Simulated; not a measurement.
# How long does CCSD(T) take for SnSbNHF?

SnSbNHF (SMILES [F][Sn]1=[Sb][NH]1) has 5 atoms, and is taken here as neutral and with spin multiplicity 1. A run at the CCSD(T)/def2-SVP level (85 basis functions) took 24 s, on 1 thread of an Intel Xeon Platinum 8259CL (Cascade Lake). Every run below took under a minute.

Neighbour distances include: Sn–Sb 2.97 Å, Sn–F 1.98 Å, Sb–N 1.97 Å, Sn–N 2.20 Å. Single points, run with an electronic-structure code. Settings: core potential. Each one ran with 1 thread of an Intel Xeon Platinum 8259CL (Cascade Lake).

| Method | Basis | Energy (hartree) | Correlation energy (hartree) | Wall time | Notes |
| --- | --- | --- | --- | --- | --- |
| MP2 | def2-TZVPP (176 functions) | −608.29075 | −1.11803 | 15 s | 10 frozen orbitals |
| CCSD(T) | def2-SVP (85 functions) | −607.56034 | −0.60795 | 24 s | 10 frozen orbitals |

No cost ratio is given, since the runs differ in settings.

Another geometry was used too. Neighbour distances include: Sn–Sb 2.87 Å, Sn–F 2.07 Å, Sb–N 1.93 Å, Sn–N 2.15 Å. Single point, run with an electronic-structure code. Settings: def2-SVP (85 functions); no search from other starts; core potential. r²SCAN-D4 took 2.9 s on 1 thread of an Intel Xeon Platinum 8259CL (Cascade Lake). Result: energy −609.74495 hartree, HOMO–LUMO gap 1.08 eV.

The CCSD(T)/def2-SVP run was launched with `dft run input.yaml --threads 1 --pin off --max-ram 2610MiB --events-out events.jsonl --progress --plain --runs-dir runs`.

Times are wall-clock times, each measured once on a shared host, where other jobs can slow it. The times of the program are those of a development build of December 2026. Unless noted, its times include a search for a lower state from other starts. Results belong to these settings; their convergence is not shown here.
